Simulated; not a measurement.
# What HF and r²SCAN cost for AlSnSiH4F

AlSnSiH4F has 8 atoms, and is taken here as neutral and with spin multiplicity 1. A run at the r²SCAN-D4/def2-SVP level (96 basis functions) finished in 1.8 s, on 1 thread of an Intel Xeon 6975P-C (Granite Rapids). Every run below took under ten seconds.

Neighbour distances include: Al–Sn 2.55 Å, Al–Si 2.53 Å, Al–F 1.69 Å, Sn–H 1.83 to 1.85 Å. Single points, run with an electronic-structure code. Hardware for each run: 1 thread of an Intel Xeon 6975P-C (Granite Rapids).

| Method | Basis | Energy (hartree) | HOMO–LUMO gap (eV) | Wall time | Notes |
| --- | --- | --- | --- | --- | --- |
| r²SCAN-D4 | def2-SVP (96 functions) | −848.16437 | 0.86 | 1.8 s | no search from other starts; core potential |
| HF | STO-3G (54 functions) | −6588.13681 | – | 0.50 s |  |

No cost ratio is given, since the runs differ in settings.

The r²SCAN-D4/def2-SVP run was launched with `dft run input.yaml --threads 1 --pin off --max-ram 2610MiB --events-out events.jsonl --progress --plain --runs-dir runs`.

Times are wall-clock times, each measured once on a shared host, where other jobs can slow it. The times of the program are those of a development build of December 2026. Unless noted, its times include a search for a lower state from other starts. The results hold for the settings shown, and need not be converged.
